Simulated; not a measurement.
# What r²SCAN and CCSD(T) cost for Si3H4O

Si3H4O (SMILES [Si]=[O+][SiH2][SiH2]) has 8 atoms, and is taken here with a charge of +1 and with spin multiplicity 2. A run at the CCSD(T)/def2-SVP level (88 basis functions) needed 8.7 s, on 2 threads of an Intel Xeon Platinum 8259CL (Cascade Lake). Every run below took under a minute.

Neighbour distances: Si–Si 2.32 Å, Si–O 1.57 to 1.80 Å, Si–H 1.48 to 1.49 Å. Single points, computed with an electronic-structure code. Settings: unrestricted. Each one ran with 2 threads of an Intel Xeon Platinum 8259CL (Cascade Lake).

| Method | Basis | Energy (hartree) | Correlation energy (hartree) | Wall time | Notes |
| --- | --- | --- | --- | --- | --- |
| PBE0 | def2-TZVPD (205 functions) | −945.44452 | – | 11 s | also forces |
| MP2 | def2-TZVPP (213 functions) | −944.35702 | −0.52750 | 11 s | 16 frozen orbitals |
| CCSD(T) | def2-SVP (88 functions) | −943.90837 | −0.48620 | 8.7 s | 16 frozen orbitals |

No ratio to PBE0/def2-TZVPD is drawn for MP2/def2-TZVPP or CCSD(T)/def2-SVP, since the runs differ in settings.

Another geometry was used too. Neighbour distances: Si–Si 2.30 Å, Si–O 1.57 to 1.69 Å, Si–H 1.46 Å. Single point, run with an electronic-structure code. Settings: def2-SVP (88 functions); unrestricted; no search from other starts. r²SCAN-D4 took 2.6 s on 2 threads of an Intel Xeon Platinum 8259CL (Cascade Lake). Result: energy −945.36816 hartree.

The CCSD(T)/def2-SVP run was launched with `dft run input.yaml --threads 2 --pin off --max-ram 4350MiB --events-out events.jsonl --progress --plain --runs-dir runs`.

Each time is the wall time of a single run on a host shared with other jobs, which makes it rough. The times of the program are those of a development build of December 2026. Unless noted, its times include a search for a lower state from other starts. The results hold for the settings shown, and need not be converged.
